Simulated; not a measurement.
# The cost of calculations on C2H2KN

C2H2KN has 6 atoms, and is taken here as neutral and with spin multiplicity 3, which need not be its ground state. A run at the PBE0/def2-TZVPD level (165 basis functions) took 8.7 s, on 1 thread of an Intel Xeon 6975P-C (Granite Rapids). Every run below took under ten seconds.

Neighbour distances include: K–N 2.69 Å, K–C 2.63 to 2.89 Å, C–N 1.18 Å, C–C 1.39 Å. Single point, run with an electronic-structure code. Settings: def2-TZVPD (165 functions); unrestricted. PBE0 took 8.7 s on 1 thread of an Intel Xeon 6975P-C (Granite Rapids). Result: energy −731.69858 hartree.

Another geometry was used too. Neighbour distances include: K–N 2.39 Å, K–C 2.51 to 2.99 Å, C–N 1.17 Å, C–C 1.36 Å. Single point, computed with an electronic-structure code. Settings: def2-SVP (76 functions); unrestricted; no search from other starts. r²SCAN-D4 took 2.6 s on 1 thread of an Intel Xeon 6975P-C (Granite Rapids). Result: energy −731.67957 hartree.

The PBE0/def2-TZVPD run was launched with `dft run input.yaml --threads 1 --pin off --max-ram 2610MiB --events-out events.jsonl --progress --plain --runs-dir runs`.

Times are wall-clock times, each measured once on a shared host, where other jobs can slow it. The times of the program are those of a development build of December 2026. Unless noted, its times include a search for a lower state from other starts. The results hold for the settings shown, and need not be converged.
